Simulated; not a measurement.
How long does r²SCAN take for CH4BInSi?

CH4BInSi has 8 atoms, and is taken here as neutral and with spin multiplicity 1. A run at the r²SCAN-D4/def2-SVP level (92 basis functions) took 6.9 s, on 1 thread of an AMD EPYC (Zen 3).

Neighbour distances include: In–C 2.29 Å, Si–C 1.78 Å, B–Si 1.92 Å, Si–H 1.50 Å. Single points, run with an electronic-structure code. Each one ran with 1 thread of an AMD EPYC (Zen 3).

Method     Basis                    Energy (hartree)  Wall time  Notes
r²SCAN-D4  def2-SVP (92 functions)  −544.75297        6.9 s      no search from other starts; core potential
HF         STO-3G (50 functions)    −6032.41225       3.6 s

No ratio is drawn from the two times, since the runs differ in settings. A busy host probably lengthened the run of HF/STO-3G.

The r²SCAN-D4/def2-SVP run was launched with:
    dft run input.yaml --threads 1 --pin off --max-ram 2610MiB --events-out events.jsonl --progress --plain --runs-dir runs

Times are wall-clock times, each measured once on a host shared with other jobs, which makes it rough. The times of the program are those of a development build of December 2026. Unless noted, its times include a search for a lower state from other starts. The results hold for the settings shown, and need not be converged.
